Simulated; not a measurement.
# C6H5BF6O3 at 2 levels of theory: results, times and hardware

C6H5BF6O3 has 21 atoms, and is taken here with a charge of +1 and with spin multiplicity 2. A run at the r²SCANh-D3(BJ)/def2-TZVPP level (566 basis functions) finished in 8.0 s, on one NVIDIA H100 GPU and 11 threads of an AMD EPYC 7R13 (Zen 3). Every run below took under ten seconds.

Neighbour distances include: C–F 1.33 Å, C–O 1.26 Å, B–O 1.38 to 1.59 Å, C–C 1.39 to 1.53 Å. Single points, run with an electronic-structure code. Settings: unrestricted. Each run used one NVIDIA H100 GPU and 11 threads of an AMD EPYC 7R13 (Zen 3).

| Method | Basis | Energy (hartree) | Wall time | Notes |
| --- | --- | --- | --- | --- |
| B97M-V | def2-SVPD (387 functions) | −1079.92020 | 9.5 s |  |
| r²SCANh-D3(BJ) | def2-TZVPP (566 functions) | −1080.89792 | 8.0 s | also forces |

No ratio is drawn from the two times, since the runs differ in settings.

The r²SCANh-D3(BJ)/def2-TZVPP run was launched with `dft run in.yaml --threads 11 --pin off --events-out ev --progress --plain --max-ram 110592MiB --backend cuda --devices 0, --max-vram 75GiB`.

Times are wall-clock times, each measured once on a host shared with other jobs, which makes it rough. The program was a development build of December 2026, and later builds may differ in speed. Unless noted, its times include a search for a lower state from other starts. The results hold for the settings shown, and need not be converged.
